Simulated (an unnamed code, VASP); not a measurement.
# The cost of calculations on W20

The system is an interface cell of composition W20. A relaxation of the atoms and part of the cell at the r²SCAN+rVV10 level (20 atoms, 14×14×4 k mesh) finished in 5.7 min in the unnamed code, on 8 threads of an Intel Xeon 6975P-C (Granite Rapids).

Starting cell: 20 atoms, edges of 3.161, 5.242 and 20.631 Å, angles of 90°, 90° and 107.5°. Relaxation of the atoms and part of the cell, run with the unnamed code. Further output: fields on a grid. Settings: plane waves to 500 eV with PAW (an earlier set); a 14×14×4 k mesh; no spin polarisation. r²SCAN+rVV10 took 5.7 min on 8 threads of an Intel Xeon 6975P-C (Granite Rapids). Result: no gap.

Another structure of this composition: 20 atoms, edges of 3.184, 5.280 and 20.621 Å, angles of 90°, 90° and 107.5°. Single point with forces, stress and fields on a grid, computed with VASP 6.6.1. Settings: plane waves to 400 eV with PAW (W_sv); a 12×12×3 k mesh; no spin polarisation; PBE. Result: no gap, largest force 0.008 eV/Å.

The r²SCAN+rVV10 run was launched with `dft run input.yaml --threads 8 --pin off --max-ram 22528MiB --backend cpu --events-out ev --progress --plain --runs-dir out`.

Each time is the wall time of a single run on a host shared with other jobs, which makes it rough. The times of the unnamed code are those of a development build of December 2026. Results belong to these settings; their convergence is not shown here.
